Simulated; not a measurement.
# Timings for Sn3: PBE, CCSD(T) and more

Sn3 has 3 atoms, and is taken here with a charge of −1 and with spin multiplicity 2. A run at the CCSD(T)/def2-SVPD level (96 basis functions) took 6.5 s, on 4 threads of an AMD EPYC 9R45 (Zen 5), building on an earlier run. Every run below took under ten seconds.

Neighbour distances: Sn–Sn 2.78 to 2.98 Å. Single points, run with an electronic-structure code. Settings: unrestricted; no search from other starts; core potential; started from an earlier run. Each one ran with 4 threads of an AMD EPYC 9R45 (Zen 5).

| Method | Basis | Energy (hartree) | Correlation energy (hartree) | Wall time | Notes |
| --- | --- | --- | --- | --- | --- |
| LDA | def2-TZVPD (168 functions) | −642.04663 | – | 0.65 s |  |
| PBE-D4 | def2-TZVPD (168 functions) | −643.03781 | – | 1.2 s |  |
| r²SCAN-D4 | def2-TZVPD (168 functions) | −643.27181 | – | 2.6 s | also forces |
| B3LYP-D4 | def2-TZVPD (168 functions) | −643.25663 | – | 3.6 s |  |
| HSE06-D4 | def2-TZVPD (168 functions) | −643.04868 | – | 2.1 s |  |
| PBE0-D4 | def2-TZVPD (168 functions) | −643.05175 | – | 2.9 s |  |
| PBE-QIDH | def2-TZVPD (168 functions) | −642.44981 | – | 4.0 s | 12 frozen orbitals |
| MP2 | def2-TZVPD (168 functions) | −641.08611 | −0.93895 | 2.6 s | 12 frozen orbitals |
| RPA@PBE | def2-TZVPD (168 functions) | −641.36576 | −1.26639 | 2.7 s | 12 frozen orbitals |
| CCSD(T) | def2-SVPD (96 functions) | −640.47469 | −0.34390 | 6.5 s | 12 frozen orbitals |

No ratio to PBE-D4/def2-TZVPD is drawn for the higher levels, because of different settings or a start from an earlier run. The highest filled level lies above zero in at least one run, where the extra charge is then held only by the finite basis. ⟨S²⟩ of the unrestricted determinant reaches 1.07, against 0.75 for a pure spin state.

The CCSD(T)/def2-SVPD run was launched with `dft run in.yaml --threads 4 --pin off --events-out ev --progress --plain --max-ram 3916MiB`.

Each time is the wall time of a single run on a shared host, where other jobs can slow it. The program was a development build of December 2026, and later builds may differ in speed. The results hold for the settings shown, and need not be converged.
